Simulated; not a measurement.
# Si3H4ClF: results and run times by method

Si3H4ClF (SMILES F[Si][SiH]([SiH3])Cl) has 9 atoms, and is taken here as neutral and with spin multiplicity 1. A run at the CCSD(T)/def2-SVP level (106 basis functions) needed 7.8 s, on 1 thread of an Intel Xeon 6975P-C (Granite Rapids). Every run below took under ten seconds.

Neighbour distances: Si–Cl 2.11 Å, Si–Si 2.36 to 2.45 Å, Si–F 1.64 Å, Si–H 1.49 to 1.50 Å. Single points, run with an electronic-structure code. Hardware for each run: 1 thread of an Intel Xeon 6975P-C (Granite Rapids).
- MP2 (def2-TZVPP, 255 functions; 21 frozen orbitals): 9.3 s; energy −1428.98514 hartree, correlation energy −0.77638 hartree
- CCSD(T) (def2-SVP, 106 functions; 21 frozen orbitals): 7.8 s; energy −1428.27542 hartree, correlation energy −0.66730 hartree

No cost ratio is given, since the runs differ in settings.

Another geometry was used too. Neighbour distances: Si–Cl 2.11 Å, Si–Si 2.30 to 2.35 Å, Si–F 1.65 Å, Si–H 1.47 to 1.49 Å. Single point, run with an electronic-structure code. Settings: def2-SVP (106 functions); no search from other starts. r²SCAN-D4 took 2.1 s on 1 thread of an Intel Xeon 6975P-C (Granite Rapids). Result: energy −1430.31063 hartree, HOMO–LUMO gap 2.00 eV.

The CCSD(T)/def2-SVP run was launched with `dft run input.yaml --threads 1 --pin off --max-ram 2610MiB --events-out events.jsonl --progress --plain --runs-dir runs`.

Each time is the wall time of a single run on a host shared with other jobs, which makes it rough. The times of the program are those of a development build of December 2026. Unless noted, its times include a search for a lower state from other starts. Results belong to these settings; their convergence is not shown here.
